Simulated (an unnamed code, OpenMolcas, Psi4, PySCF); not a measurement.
How long does CCSD(T) take for SF2?

SF2 (SMILES FSF) has 3 atoms, and is taken here as neutral and with spin multiplicity 3, which need not be its ground state.

Neighbour distances: S–F 1.63 Å. Single points, run with the unnamed code. Settings: STO-3G (19 functions); unrestricted. Each run used 1 thread of an Arm Neoverse V1.

Method    Energy (hartree)  Correlation energy (hartree)  Wall time  Notes
PBE       −589.97000        –                             5.1 s
revPBE    −590.21521        –                             5.1 s
r²SCAN    −590.27773        –                             14 s
HF        −588.99314        –                             0.30 s
BHLYP     −590.27365        –                             3.6 s
HSE06     −590.02927        –                             2.4 s
PBE0      −590.04221        –                             1.9 s
B2PLYP    −589.94036        –                             3.9 s      7 frozen orbitals
MP2       −589.03984        −0.04670                      0.36 s     7 frozen orbitals
RPA@PBE   −589.14420        −0.20660                      6.0 s      7 frozen orbitals
CCSD(T)   −589.07642        −0.08328                      0.52 s     7 frozen orbitals
CCSDT     −589.08215        −0.08902                      0.81 s     7 frozen orbitals
CCSDT(Q)  −589.08355        −0.09041                      1.0 s      7 frozen orbitals
CCSDTQ    −589.08286        −0.08973                      84 s       7 frozen orbitals
full CI   −589.08286        –                             0.81 s     7 frozen orbitals

No ratio to PBE is drawn for the higher levels, because of different settings or searches for a lower state. CCSDTQ lies 6.44 millihartree below CCSD(T). The T1 diagnostic reaches 0.095, so coupled cluster is less dependable here than usual.

Another geometry was used too. Neighbour distances: S–F 1.59 Å. Single points, run with Psi4 1.11. Settings: def2-TZVP (99 functions); unrestricted. Each run used 1 thread of an Intel Xeon at 2.5 GHz (Skylake/Cascade Lake).

Method   Energy (hartree)  Correlation energy (hartree)  Dipole (D)  Notes
PBE      −597.49094        –                             0.41
r²SCAN   −597.73190        –                             0.46        also forces
HF       −596.35815        –                             1.03        also forces
ωB97M-V  −597.76273        –                             0.66
B2PLYP   −597.60146        –                             –           7 frozen orbitals; density fitting for correlation
MP2      −597.01607        −0.65792                      –           7 frozen orbitals
MP3      −597.01778        −0.65963                      –           7 frozen orbitals
CCSD     −597.02851        −0.67036                      –           7 frozen orbitals

MP2 gives 98 % of the correlation energy of CCSD.

Neighbour distances: S–F 1.63 Å. Single points, run with PySCF 2.14.0. Settings: def2-TZVP (99 functions); unrestricted. Hardware for each run: 1 thread of an Arm Neoverse V1.

Method   Energy (hartree)  Correlation energy (hartree)  Dipole (D)  Notes
PBE      −597.50008        –                             0.77
r²SCAN   −597.73967        –                             0.84
B3LYP    −597.85911        –                             1.03
B2PLYP   −597.60906        –                             –           7 frozen orbitals
CCSD(T)  −597.06004        −0.69801                      –           7 frozen orbitals

Neighbour distances: S–F 1.59 Å. Single points, computed with OpenMolcas 26.06. Settings: def2-TZVP (99 functions); unrestricted. Hardware for each run: 1 thread of an Arm Neoverse V1.

Method  Energy (hartree)  Dipole (D)
PBE     −597.49094        0.41
r²SCAN  −597.73188        0.46
HF      −596.35815        1.03
B3LYP   −597.85103        0.65

The CCSD(T)/def2-TZVP run was launched with:
    OMP_NUM_THREADS=1 python run.py

Times are wall-clock times, each measured once on a shared host, where other jobs can slow it. The times of the unnamed code are those of a development build of December 2026. Unless noted, its times include a search for a lower state from other starts. The results hold for the settings shown, and need not be converged.
